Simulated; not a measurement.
# The cost of calculations on C4H9BGeSi

C4H9BGeSi (SMILES B[SiH]1C=CC=[C]1[GeH3]) has 16 atoms, and is taken here as neutral and with spin multiplicity 1. A run at the r²SCAN-D4/def2-SVP level (165 basis functions) took 8.1 s, on 2 threads of an Intel Xeon at 2.5 GHz (Skylake/Cascade Lake). Every run below took under ten seconds.

Neighbour distances include: Ge–C 1.93 Å, Si–C 1.89 to 1.91 Å, B–Si 1.95 Å, C–C 1.34 to 1.45 Å. Single points, run with an electronic-structure code. Each run used 2 threads of an Intel Xeon at 2.5 GHz (Skylake/Cascade Lake).

| Method | Basis | Energy (hartree) | HOMO–LUMO gap (eV) | Wall time | Notes |
| --- | --- | --- | --- | --- | --- |
| r²SCAN-D4 | def2-SVP (165 functions) | −2548.46323 | 2.63 | 8.1 s | no search from other starts |
| HF | STO-3G (61 functions) | −2516.54306 | – | 1.6 s |  |

No ratio is drawn from the two times, since the runs differ in settings.

The r²SCAN-D4/def2-SVP run was launched with `dft run input.yaml --threads 2 --pin off --max-ram 5220MiB --events-out events.jsonl --progress --plain --runs-dir runs`.

Times are wall-clock times, each measured once on a host shared with other jobs, which makes it rough. The times of the program are those of a development build of December 2026. Unless noted, its times include a search for a lower state from other starts. Results belong to these settings; their convergence is not shown here.
